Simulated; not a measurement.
# K7Ta8SiO24 at 2 levels of theory: results, times and hardware

The system is a supercell of composition K7Ta8SiO24. A run at the HSE06 level (40 atoms, 1×1×1 shifted k mesh) took 3.8 min, on 7 threads of an Arm Neoverse V2. Every run below took under five minutes.

Starting cell: 40 atoms, edges of 7.971 Å, angles of 90°, 12.66 Å³ per atom. Relaxation of the atoms, run with an electronic-structure code. Further output: populations. Settings: plane waves to 420 eV with PAW; a 1×1×1 shifted k mesh; spin-polarised; symmetry off. PBEsol took 72 s on 7 threads of an Arm Neoverse V2. Result: gap 0.08 eV, net moment 1.00 μB.

Cell: 40 atoms, edges of 7.971 Å, angles of 90°, 12.66 Å³ per atom. Its atoms' positions may differ from those above. Single point with forces, populations and analysis of states, run with an electronic-structure code. Settings: plane waves to 420 eV with PAW; a 1×1×1 shifted k mesh; spin-polarised; symmetry off. HSE06 took 3.8 min on 7 threads of an Arm Neoverse V2. Result: gap 0.54 eV, largest force 0.453 eV/Å, net moment 1.00 μB.

At one k point in this cell, the results of HSE06 may be off.

The HSE06 run was launched with `dft run in.yaml --threads 7 --pin off --max-ram 13300MiB --runs-dir r --events-out ev --progress --plain`.

Times are wall-clock times, each measured once on a shared host, where other jobs can slow it. The times of the program are those of a development build of December 2026. With spin, its times can include a search for a lower state. Gaps lie between the cell's highest filled and lowest empty level on the k mesh. The 1×1×1 mesh is coarse, and a denser one would cost more. Results belong to these settings; their convergence is not shown here.
